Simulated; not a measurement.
# Timings for C4H8SeSi: r²SCAN, CCSD(T) and more

C4H8SeSi (SMILES CC1=CC[Se][SiH2]1) has 14 atoms, and is taken here as neutral and with spin multiplicity 1. A run at the CCSD(T)/def2-SVP level (146 basis functions) finished in 35 s, on 4 threads of an Arm Neoverse V1. Every run below took under a minute.

Neighbour distances include: Si–Se 2.29 Å, C–Se 2.00 Å, Si–C 1.89 Å, C–C 1.35 to 1.51 Å. Single points, run with an electronic-structure code. Each run used 4 threads of an Arm Neoverse V1.

| Method | Basis | Energy (hartree) | Correlation energy (hartree) | Wall time | Notes |
| --- | --- | --- | --- | --- | --- |
| MP2 | def2-TZVPP (326 functions) | −2846.03975 | −1.05537 | 12 s | 18 frozen orbitals |
| CCSD(T) | def2-SVP (146 functions) | −2845.38039 | −0.96626 | 35 s | 18 frozen orbitals |

No cost ratio is given, since the runs differ in settings.

Another geometry was used too. Neighbour distances include: Si–Se 2.27 Å, C–Se 1.98 Å, Si–C 1.88 Å, C–C 1.33 to 1.50 Å. Single point, run with an electronic-structure code. Settings: def2-SVP (146 functions); no search from other starts. r²SCAN-D4 took 2.6 s on 4 threads of an Arm Neoverse V1. Result: energy −2847.66886 hartree.

The CCSD(T)/def2-SVP run was launched with `dft run input.yaml --threads 4 --pin off --max-ram 7830MiB --events-out events.jsonl --progress --plain --runs-dir runs`.

Times are wall-clock times, each measured once on a shared host, where other jobs can slow it. The times of the program are those of a development build of December 2026. Unless noted, its times include a search for a lower state from other starts. Results belong to these settings; their convergence is not shown here.
